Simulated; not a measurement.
# LuTe at 3 levels of theory: results, times and hardware

The system is a crystal of composition LuTe. A run at the r²SCAN level (2 atoms, 10×10×10 k mesh) finished in 7.0 s, on 2 threads of an Arm Neoverse V2. Every run below took under ten seconds.

Cell: 2 atoms, space group Pm-3m, edges of 3.731 Å, angles of 90°, 25.97 Å³ per atom. Single points with forces, stress and populations, computed with an electronic-structure code. Settings: a 10×10×10 k mesh; no spin polarisation. Each one ran with 2 threads of an Arm Neoverse V2.
- LDA (plane waves to 420 eV with PAW): 3.0 s; no gap, pressure −5.6 GPa
- PBEsol (plane waves to 420 eV with PAW): 3.1 s; no gap, pressure −3.4 GPa
- r²SCAN (plane waves to 500 eV with PAW; also fields on a grid): 7.0 s; no gap, pressure −1.0 GPa

No ratio to LDA is drawn for r²SCAN, since the runs differ in settings.

The r²SCAN run was launched with `dft run input.yaml --threads 2 --pin off --max-ram 2662MiB --backend cpu --events-out ev --progress --plain --runs-dir out`.

Times are wall-clock times, each measured once on a host shared with other jobs, which makes it rough. The times of the program are those of a development build of December 2026. The results hold for the settings shown, and need not be converged.
